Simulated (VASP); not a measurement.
# How long does r²SCAN take for PbBi?

The system is a crystal of composition PbBi. A run at the r²SCAN level (2 atoms, 5×5×4 k mesh) needed 8.3 min in VASP, with 1 MPI rank on an Intel Xeon Platinum 8488C (Sapphire Rapids).

Starting cell: 2 atoms, space group Cmmm, edges of 3.777, 3.777 and 5.175 Å, angles of 90°, 90° and 99.5°, 36.40 Å³ per atom. Relaxations of cell and atoms, run with VASP 6.6.1. Settings: plane waves to 600 eV with PAW (Bi_d, Pb_d); a 7×7×5 k mesh; no spin polarisation. Each one ran with 1 MPI rank on an AMD EPYC 7R13 (Zen 3).

| Method | Relaxed volume (Å³/atom) | Gap (eV) | Wall time |
| --- | --- | --- | --- |
| AM05 | 32.78 | none | 17 min |
| PBE | 34.51 | none | 15 min |

No cost ratio is given, because of possibly different numbers of steps.

The cell is the same as at the start above. Single point with forces, stress and bands on a path, run with VASP 6.6.1. Settings: plane waves to 520 eV with PAW (Bi_d, Pb_d); a 5×5×4 k mesh; no spin polarisation. r²SCAN took 8.3 min with 1 MPI rank on an Intel Xeon Platinum 8488C (Sapphire Rapids). Result: no gap, pressure 14.1 GPa.

The r²SCAN run was launched with `mpirun -np 1 vasp_std > vasp.out`.

Each time is the wall time of a single run on a host shared with other jobs, which makes it rough. The results hold for the settings shown, and need not be converged.
